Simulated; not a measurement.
# Timings for C16H10O4: PBE, PBE0 and more

C16H10O4 (SMILES c1coc(-c2ccc(-c3ccc(-c4ccco4)o3)o2)c1) has 30 atoms, and is taken here as neutral and with spin multiplicity 1. A run at the PBE0-D4/def2-TZVP level (680 basis functions) needed 7.0 s, on one NVIDIA H100 GPU and 2 threads of an AMD EPYC 7R13 (Zen 3), building on an earlier run. Every run below took under ten seconds.

Neighbour distances: C–O 1.36 Å, C–C 1.37 to 1.43 Å, C–H 1.09 Å. Single points, computed with an electronic-structure code. Settings: def2-TZVP (680 functions); no search from other starts; density fitting; started from an earlier run. Hardware for each run: one NVIDIA H100 GPU and 2 threads of an AMD EPYC 7R13 (Zen 3).
- PBE-D4 (also forces): 7.0 s; energy −915.86456 hartree, HOMO–LUMO gap 2.16 eV
- r²SCAN-D4 (also forces): 9.0 s; energy −916.42220 hartree, HOMO–LUMO gap 2.29 eV
- PBE0-D4: 7.0 s; energy −915.88489 hartree, HOMO–LUMO gap 3.57 eV

No ratio to PBE-D4 is drawn for r²SCAN-D4 or PBE0-D4, because of different settings or a start from an earlier run.

The PBE0-D4 run was launched with `dft run in.yaml --threads 2 --pin off --events-out ev --progress --plain --max-ram 32768MiB --backend cuda --devices 0, --max-vram 18GiB`.

Each time is the wall time of a single run on a host shared with other jobs, which makes it rough. Other jobs may have used the GPU too. The times of the program are those of a development build of December 2026. The results hold for the settings shown, and need not be converged.
